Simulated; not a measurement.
# How long does r²SCAN take for CaMg2?

The system is a crystal of composition CaMg2. A run at the r²SCAN level (6 atoms, 9×9×6 k mesh) took 50 s, on 2 threads of an Arm Neoverse V1. Every run below took under a minute.

Cell: 6 atoms, space group P-62m, edges of 6.005, 6.005 and 5.535 Å, angles of 90°, 90° and 120°, 28.80 Å³ per atom. Single points with forces, stress, Bader charges and fields on a grid, run with an electronic-structure code. Settings: plane waves to 500 eV with PAW; a 9×9×6 k mesh; no spin polarisation. Hardware for each run: 2 threads of an Arm Neoverse V1.
- PBE: 33 s; no gap, pressure 0.0 GPa, largest force 0.046 eV/Å
- r²SCAN: 50 s; no gap, pressure −0.2 GPa, largest force 0.014 eV/Å

No ratio is drawn from the two times, since the runs differ in settings.

The r²SCAN run was launched with `dft run input.yaml --threads 2 --pin off --max-ram 4096MiB --backend cpu --events-out ev --progress --plain --runs-dir out`.

Each time is the wall time of a single run on a shared host, where other jobs can slow it. The program was a development build of December 2026, and later builds may differ in speed. Results belong to these settings; their convergence is not shown here.
